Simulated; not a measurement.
# The cost of calculations on CdSi2NH6F

CdSi2NH6F (SMILES [F][Cd][N]([SiH3])[SiH3]) has 11 atoms, and is taken here as neutral and with spin multiplicity 1. A run at the CCSD(T)/def2-TZVPP level (286 basis functions) finished in 2.9 min, on 4 threads of an AMD EPYC 9R45 (Zen 5).

Neighbour distances: Cd–F 1.93 Å, Cd–N 2.00 Å, Si–N 1.72 Å, Si–H 1.49 Å. Single points, computed with an electronic-structure code. Settings: core potential. Each run used 4 threads of an AMD EPYC 9R45 (Zen 5).

| Method | Basis | Energy (hartree) | Correlation energy (hartree) | HOMO–LUMO gap (eV) | Dipole (D) | Wall time | Notes |
| --- | --- | --- | --- | --- | --- | --- | --- |
| LDA | def2-TZVPP (286 functions) | −901.35506 | – | 3.32 | – | 0.70 s |  |
| BLYP-D4 | def2-TZVPP (286 functions) | −905.03937 | – | 3.42 | – | 1.1 s |  |
| B97M-V | def2-TZVPP (286 functions) | −904.89870 | – | 3.90 | – | 3.6 s |  |
| r²SCAN-D4 | def2-TZVPP (286 functions) | −905.03188 | – | 3.97 | 1.41 | 2.2 s | also forces |
| HSE06-D4 | def2-TZVPP (286 functions) | −904.66474 | – | 4.87 | – | 1.7 s |  |
| LC-ωPBE | def2-TZVPP (286 functions) | −904.85129 | – | 10.55 | – | 1.4 s |  |
| PBE0-D4 | def2-TZVPP (286 functions) | −904.68677 | – | 5.64 | – | 1.6 s |  |
| B2PLYP | def2-TZVPP (286 functions) | −904.67756 | – | – | – | 2.8 s | 12 frozen orbitals |
| MP2 | def2-QZVPP (522 functions) | −903.86612 | −1.57303 | – | – | 10 s | 12 frozen orbitals |
| RPA@PBE | def2-TZVPP (286 functions) | −904.33202 | −2.15969 | – | – | 2.7 s | 12 frozen orbitals |
| CCSD(T) | def2-TZVPP (286 functions) | −903.74737 | −1.48533 | – | – | 2.9 min | 12 frozen orbitals |

With matching settings and hardware, B2PLYP/def2-TZVPP took about 2.7 times as long as BLYP-D4/def2-TZVPP, RPA@PBE/def2-TZVPP about 2.6 times and CCSD(T)/def2-TZVPP about 170 times. No ratio to BLYP-D4/def2-TZVPP is drawn for r²SCAN-D4/def2-TZVPP or MP2/def2-QZVPP, since the runs differ in settings.

The CCSD(T)/def2-TZVPP run was launched with `dft run in.yaml --threads 4 --pin off --events-out ev --progress --plain --max-ram 11315MiB`.

Each time is the wall time of a single run on a shared host, where other jobs can slow it. The times of the program are those of a development build of December 2026. Unless noted, its times include a search for a lower state from other starts. Results belong to these settings; their convergence is not shown here.
